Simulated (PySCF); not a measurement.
# C4H8BF3P2: results and run times by method

C4H8BF3P2 (SMILES C=CC1C[P+]1(P)[B-](F)(F)F) has 18 atoms, and is taken here as neutral and with spin multiplicity 1. An NMR calculation at the PBE0/pcSseg-1 level (224 basis functions) finished in 49 s in PySCF, on 1 thread of an Arm Neoverse V2.

Neighbour distances include: P–P 2.20 Å, C–P 1.84 to 1.87 Å, B–P 2.27 Å, B–F 1.34 to 1.36 Å. NMR calculations, run with PySCF 2.14.0 (with in-house routines). Settings: pcSseg-1 (224 functions); density fitting. Each one ran with 1 thread of an Arm Neoverse V2.
- PBE0 (continuum solvent, water): 49 s; mean C shielding 104.4 ppm, mean H shielding 27.44 ppm, HOMO–LUMO gap 6.48 eV
- WP04: 49 s; mean C shielding 92.9 ppm, mean H shielding 28.17 ppm, HOMO–LUMO gap 5.52 eV

No ratio is drawn from the two times, since the runs differ in settings.

Each time is the wall time of a single run on a shared host, where other jobs can slow it. The results hold for the settings shown, and need not be converged.
